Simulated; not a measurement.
# CClGeO at 2 levels of theory: results, times and hardware

CClGeO has 4 atoms, and is taken here with a charge of +1 and with spin multiplicity 3, which need not be its ground state. A run at the PBE0/def2-TZVPD level (177 basis functions) needed 36 s, on 1 thread of an Arm Neoverse N1.

Neighbour distances: Ge–Cl 2.12 Å, C–O 1.13 Å. No bond of normal length joins CO and GeCl, which come within 2.54 Å. Single point, run with an electronic-structure code. Settings: def2-TZVPD (177 functions); unrestricted. PBE0 took 36 s on 1 thread of an Arm Neoverse N1. Result: energy −2649.66417 hartree.

Another geometry was used too. Neighbour distances: Ge–Cl 2.04 Å, C–O 1.11 Å. No bond of normal length joins CO and GeCl, which come within 2.52 Å. Single point, computed with an electronic-structure code. Settings: def2-SVP (78 functions); unrestricted; no search from other starts. r²SCAN-D4 took 7.2 s on 1 thread of an Arm Neoverse N1. Result: energy −2649.55428 hartree.

The PBE0/def2-TZVPD run was launched with `dft run input.yaml --threads 1 --pin off --max-ram 2610MiB --events-out events.jsonl --progress --plain --runs-dir runs`.

Times are wall-clock times, each measured once on a shared host, where other jobs can slow it. The times of the program are those of a development build of December 2026. Unless noted, its times include a search for a lower state from other starts. Results belong to these settings; their convergence is not shown here.
